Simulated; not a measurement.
CH4AlS at 6 levels of theory: results, times and hardware

CH4AlS (SMILES C[S][AlH]) has 7 atoms, and is taken here as neutral and with spin multiplicity 2. A run at the CCSD(T)/def2-TZVPP level (171 basis functions) took 70 s, on 2 threads of an Arm Neoverse V2. Every run below took under five minutes.

Neighbour distances: Al–S 2.18 Å, C–S 1.82 Å, Al–H 1.61 Å, C–H 1.09 Å. Single points, computed with an electronic-structure code. Settings: def2-TZVPP (171 functions); unrestricted. Each one ran with 2 threads of an Arm Neoverse V2.

Method     Energy (hartree)  Correlation energy (hartree)  Wall time  Notes
PBE-D4     −680.79348        –                             2.9 s
r²SCAN-D4  −681.07702        –                             7.0 s
B3LYP-D4   −681.20786        –                             3.9 s
PBE0-D4    −680.85596        –                             4.0 s
ωB97M-V    −681.08275        –                             13 s
CCSD(T)    −680.15116        −0.47090                      70 s       11 frozen orbitals

No ratio to PBE-D4 is drawn for the higher levels, because of different settings or searches for a lower state.

The CCSD(T) run was launched with:
    dft run in.yaml --threads 2 --pin off --events-out ev --progress --plain --max-ram 4352MiB

Times are wall-clock times, each measured once on a host shared with other jobs, which makes it rough. The program was a development build of December 2026, and later builds may differ in speed. Unless noted, its times include a search for a lower state from other starts. The results hold for the settings shown, and need not be converged.
